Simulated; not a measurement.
What PBE and RPA@PBE cost for BSF

BSF (SMILES FB=S) has 3 atoms, and is taken here as neutral and with spin multiplicity 1. A run at the RPA@PBE/def2-TZVPP level (104 basis functions) needed 0.65 s, on 2 threads of an Intel Xeon 6975P-C (Granite Rapids). Every run below took under five minutes.

Neighbour distances at the start: B–S 1.61 Å, B–F 1.28 Å. Geometry optimisations, run with an electronic-structure code.

Method     Basis                       Energy (hartree)  Correlation energy (hartree)  Dipole (D)  Wall time  Hardware                     Notes
PBE-D4     def2-TZVPP (104 functions)  −522.72078        –                             1.09        12 s       2 threads, AMD EPYC (Zen 3)
r²SCAN-D4  def2-TZVPP (104 functions)  −522.93854        –                             1.22        18 s       2 threads, AMD EPYC (Zen 3)
B3LYP-D4   def2-TZVPP (104 functions)  −523.04567        –                             1.12        20 s       2 threads, AMD EPYC (Zen 3)
B2PLYP     def2-TZVPP (104 functions)  −522.82320        –                             –           57 s       2 threads, AMD EPYC (Zen 3)  7 frozen orbitals
MP2        def2-TZVPP (104 functions)  −522.29659        −0.50100                      –           35 s       2 threads, AMD EPYC (Zen 3)  7 frozen orbitals
CCSD(T)    cc-pV(T+d)Z                 −522.33643        −0.53980                      –           96 s       4 threads, AMD EPYC (Zen 3)  7 frozen orbitals

No ratio to PBE-D4/def2-TZVPP is drawn for the higher levels, because of different hardware or settings or possibly different numbers of steps.

Neighbour distances: B–S 1.61 Å, B–F 1.28 Å. Single points, run with an electronic-structure code. Settings: def2-TZVPP (104 functions). Each one ran with 2 threads of an Intel Xeon 6975P-C (Granite Rapids).

Method   Energy (hartree)  Correlation energy (hartree)  Wall time  Notes
PBE-D4   −522.72050        –                             0.30 s
RPA@PBE  −522.54647        −0.78487                      0.65 s     7 frozen orbitals

No ratio is drawn from the two times, because of a very short run.

The RPA@PBE/def2-TZVPP run was launched with:
    dft run in.yaml --threads 2 --pin off --events-out ev --progress --plain --max-ram 4352MiB

Each time is the wall time of a single run on a host shared with other jobs, which makes it rough. The program was a development build of December 2026, and later builds may differ in speed. Unless noted, its times include a search for a lower state from other starts. Results belong to these settings; their convergence is not shown here.
